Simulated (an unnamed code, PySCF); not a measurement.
# How long does PBE0 take for CH3LiS?

CH3LiS (SMILES [Li][S]C) has 6 atoms, and is taken here as neutral and with spin multiplicity 3, which need not be its ground state. A run at the PBE0/def2-TZVPD level (127 basis functions) needed 38 s in the unnamed code, on 1 thread of an AMD EPYC (Zen 3).

Neighbour distances: C–S 1.82 Å, Li–S 2.13 Å, C–H 1.09 Å. Single point with forces, computed with PySCF 2.14.0. Settings: 6-31G (37 functions); unrestricted; CCSD (6 frozen orbitals). Result: energy −444.63233 hartree, correlation energy −0.15481 hartree.

Another geometry was used too. Neighbour distances: C–S 1.83 Å, Li–S 2.14 Å, C–H 1.10 Å. Single point, computed with the unnamed code. Settings: def2-TZVPD (127 functions); unrestricted. PBE0 took 38 s on 1 thread of an AMD EPYC (Zen 3). Result: energy −445.35673 hartree.

The PBE0/def2-TZVPD run was launched with `dft run input.yaml --threads 1 --pin off --max-ram 2610MiB --events-out events.jsonl --progress --plain --runs-dir runs`.

Times are wall-clock times, each measured once on a host shared with other jobs, which makes it rough. The unnamed code was a development build of December 2026, and later builds may differ in speed. Unless noted, its times include a search for a lower state from other starts. The results hold for the settings shown, and need not be converged.
